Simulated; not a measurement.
The cost of calculations on NbMo31S63

The system is a supercell of composition NbMo31S63 with a charge of −1 per cell. A run at the HSE06 level (95 atoms, 1×1×1 shifted k mesh) needed 32 s, on one NVIDIA H100 GPU and 4 threads of an AMD EPYC 7R13 (Zen 3), building on an earlier run. Every run below took under a minute.

Cell: 95 atoms, edges of 12.489, 12.489 and 12.083 Å, angles of 90°, 90° and 120°, 17.18 Å³ per atom. Single points with forces, computed with an electronic-structure code. Settings: no spin polarisation. Hardware for each run: one NVIDIA H100 GPU and 4 threads of an AMD EPYC 7R13 (Zen 3).

Method  Basis                         k mesh         Gap (eV)  Largest force (eV/Å)  Wall time  Notes
PBE     PAW (an earlier set), 420 eV  2×2×2 shifted  0.94      0.043                 14 s       started from an earlier run; also populations and analysis of states
r²SCAN  PAW (an earlier set), 500 eV  1×1×1 shifted  1.25      0.213                 4.7 s
HSE06   PAW (an earlier set), 420 eV  1×1×1 shifted  1.73      0.566                 32 s       started from an earlier run; also populations and analysis of states

No ratio to PBE is drawn for r²SCAN or HSE06, since the runs differ in settings.

Times are wall-clock times, each measured once on a host shared with other jobs, which makes it rough. Other jobs may have used the GPU too. The times of the program are those of a development build of December 2026. Gaps lie between the cell's highest filled and lowest empty level on the k mesh. Results belong to these settings; their convergence is not shown here.
